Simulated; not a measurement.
# The cost of calculations on CH5BOSi

CH5BOSi (SMILES B1OC[SiH2]1) has 9 atoms, and is taken here as neutral and with spin multiplicity 1. A run at the CCSD(T)/def2-TZVPP level (205 basis functions) finished in 72 s, on 2 threads of an Arm Neoverse V1. Every run below took under five minutes.

Neighbour distances include: Si–C 1.92 Å, B–Si 2.02 Å, C–O 1.46 Å, B–O 1.36 Å. Single points, computed with an electronic-structure code. Each run used 2 threads of an Arm Neoverse V1.

| Method | Basis | Energy (hartree) | Correlation energy (hartree) | HOMO–LUMO gap (eV) | Wall time | Notes |
| --- | --- | --- | --- | --- | --- | --- |
| PBE-D4 | def2-TZVPP (205 functions) | −430.40688 | – | – | 2.4 s |  |
| revPBE-D4 | def2-TZVPP (205 functions) | −430.64559 | – | 4.31 | 2.5 s |  |
| B97M-V | def2-TZVPP (205 functions) | −430.64397 | – | 4.75 | 13 s |  |
| r²SCAN-D4 | def2-TZVPP (205 functions) | −430.62309 | – | – | 4.9 s |  |
| B3LYP-D4 | def2-TZVPP (205 functions) | −430.76969 | – | – | 3.0 s |  |
| HSE06-D4 | def2-TZVPP (205 functions) | −430.43135 | – | 5.67 | 3.6 s |  |
| PBE0-D4 | def2-TZVPP (205 functions) | −430.44607 | – | 6.46 | 3.2 s |  |
| B2PLYP | def2-TZVPP (205 functions) | −430.49546 | – | – | 6.5 s | 8 frozen orbitals |
| MP2 | def2-QZVPP (391 functions) | −429.99112 | −0.66592 | – | 22 s | 8 frozen orbitals |
| RPA@PBE | def2-TZVPP (205 functions) | −430.31813 | −1.05881 | – | 5.5 s | 8 frozen orbitals |
| CCSD(T) | def2-TZVPP (205 functions) | −429.99646 | −0.68677 | – | 72 s | 8 frozen orbitals |

On like hardware and at like settings, B2PLYP/def2-TZVPP took about 2.8 times as long as PBE-D4/def2-TZVPP, RPA@PBE/def2-TZVPP about 2.3 times and CCSD(T)/def2-TZVPP about 30 times. No ratio to PBE-D4/def2-TZVPP is drawn for MP2/def2-QZVPP, since the runs differ in settings.

The CCSD(T)/def2-TZVPP run was launched with `dft run in.yaml --threads 2 --pin off --events-out ev --progress --plain --max-ram 4352MiB`.

Each time is the wall time of a single run on a shared host, where other jobs can slow it. The times of the program are those of a development build of December 2026. Unless noted, its times include a search for a lower state from other starts. Results belong to these settings; their convergence is not shown here.
